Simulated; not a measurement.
# How long does r²SCAN take for Ti3Hg?

The system is a crystal of composition Ti3Hg. A relaxation of cell and atoms at the r²SCAN level (8 atoms, 6×6×6 k mesh) took 46 s, on 2 threads of an Intel Xeon Platinum 8488C (Sapphire Rapids).

Starting cell: 8 atoms, space group Pm-3n, edges of 5.230 Å, angles of 90°, 17.88 Å³ per atom. Relaxations of cell and atoms, computed with an electronic-structure code. Settings: a 6×6×6 k mesh; no spin polarisation. Hardware for each run: 2 threads of an Intel Xeon Platinum 8488C (Sapphire Rapids).

| Method | Basis | Relaxed volume (Å³/atom) | Gap (eV) | Wall time |
| --- | --- | --- | --- | --- |
| LDA | PAW, 420 eV | 16.25 | none | 32 s |
| PBE | PAW, 420 eV | 17.55 | none | 25 s |
| r²SCAN | PAW, 500 eV | 17.27 | none | 46 s |

No ratio to PBE is drawn for r²SCAN, since the runs differ in settings.

The r²SCAN run was launched with `dft run input.yaml --threads 2 --pin off --max-ram 5632MiB --backend cpu --events-out ev --progress --plain --runs-dir out`.

Times are wall-clock times, each measured once on a shared host, where other jobs can slow it. The program was a development build of December 2026, and later builds may differ in speed. The results hold for the settings shown, and need not be converged.
